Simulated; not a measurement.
How long does CCSD(T) take for C2H6AlN?

C2H6AlN has 10 atoms, and is taken here as neutral and with spin multiplicity 1. A run at the CCSD(T)/def2-TZVPP level (219 basis functions) needed 53 s, on 4 threads of an Arm Neoverse V1, building on an earlier run.

Neighbour distances: Al–C 2.08 Å, C–N 1.17 to 1.41 Å, Al–H 1.61 Å, C–H 1.10 Å. Single points, computed with an electronic-structure code. Settings: no search from other starts; started from an earlier run. Each run used 4 threads of an Arm Neoverse V1.

Method      Basis                       Energy (hartree)  Correlation energy (hartree)  HOMO–LUMO gap (eV)  Wall time  Notes
BLYP-D4     def2-TZVP (166 functions)   −376.96995        –                             4.09                1.3 s
PBE-D4      def2-TZVP (166 functions)   −376.69352        –                             4.07                1.2 s
r²SCAN-D4   def2-TZVP (166 functions)   −376.89543        –                             4.54                2.6 s
HF          def2-TZVP (166 functions)   −375.61338        –                             13.09               0.70 s
B3LYP-D4    def2-TZVP (166 functions)   −377.04928        –                             5.85                1.6 s
r²SCANh-D4  def2-TZVP (166 functions)   −376.88589        –                             5.36                3.0 s
ωB97M-V     def2-TZVP (166 functions)   −376.92147        –                             10.60               5.5 s
B2PLYP      def2-TZVP (166 functions)   −376.76854        –                             –                   2.6 s      8 frozen orbitals
MP2         def2-TZVP (166 functions)   −376.20463        −0.59124                      –                   1.2 s      8 frozen orbitals
RPA@PBE     def2-TZVP (166 functions)   −376.57796        −1.01547                      –                   2.5 s      8 frozen orbitals
CCSD(T)     def2-TZVPP (219 functions)  −376.29028        −0.67539                      –                   53 s       8 frozen orbitals

No ratio to PBE-D4/def2-TZVP is drawn for the higher levels, because of different settings or a start from an earlier run.

The CCSD(T)/def2-TZVPP run was launched with:
    dft run in.yaml --threads 4 --pin off --events-out ev --progress --plain --max-ram 3916MiB

Each time is the wall time of a single run on a shared host, where other jobs can slow it. The program was a development build of December 2026, and later builds may differ in speed. Results belong to these settings; their convergence is not shown here.
